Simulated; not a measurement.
What PBE and PBE0 cost for C14H20

C14H20 has 34 atoms, and is taken here with a charge of +1 and with spin multiplicity 2. A run at the PBE0-D4/def2-TZVP level (554 basis functions) needed 17 s, on one NVIDIA H100 GPU and 2 threads of an AMD EPYC 7R13 (Zen 3).

Neighbour distances: C–C 1.54 to 1.55 Å, C–H 1.11 Å. Single points, run with an electronic-structure code. Settings: def2-TZVP (554 functions); unrestricted; no search from other starts; density fitting. Each one ran with one NVIDIA H100 GPU and 2 threads of an AMD EPYC 7R13 (Zen 3).

Method        Energy (hartree)  Wall time  Notes
PBE-D4        −544.74879        14 s       started from an earlier run
CAM-B3LYP-D4  −545.13735        15 s       started from an earlier run
PBE0-D4       −544.82362        17 s

No ratio to PBE-D4 is drawn for CAM-B3LYP-D4 or PBE0-D4, because of different settings or a start from an earlier run.

The PBE0-D4 run was launched with:
    dft run in.yaml --threads 2 --pin off --events-out ev --progress --plain --max-ram 32768MiB --backend cuda --devices 0, --max-vram 18GiB

Times are wall-clock times, each measured once on a shared host, where other jobs can slow it. Other jobs may have used the GPU too. The program was a development build of December 2026, and later builds may differ in speed. The results hold for the settings shown, and need not be converged.
